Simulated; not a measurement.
# Timings for Nb6Ga8N13: PBE and r²SCAN

The system is an interface cell of composition Nb6Ga8N13. A run at the r²SCAN level (27 atoms, 12×12×1 k mesh) needed 2.0 min, on 4 threads of an Intel Xeon at 2.7 GHz. Every run below took under five minutes.

Cell: 27 atoms, edges of 3.190, 3.190 and 34.998 Å, angles of 90°, 90° and 120°. Single points with DOS, computed with an electronic-structure code. Settings: a 12×12×1 k mesh; no spin polarisation. Hardware for each run: 4 threads of an Intel Xeon at 2.7 GHz.
- PBE (plane waves to 420 eV with PAW): 65 s; no gap
- r²SCAN (plane waves to 500 eV with PAW): 2.0 min; no gap

No cost ratio is given, since the runs differ in settings.

The r²SCAN run was launched with `dft run input.yaml --threads 4 --pin off --max-ram 11776MiB --backend cpu --events-out ev --progress --plain --runs-dir out`.

Times are wall-clock times, each measured once on a host shared with other jobs, which makes it rough. The times of the program are those of a development build of December 2026. The results hold for the settings shown, and need not be converged.
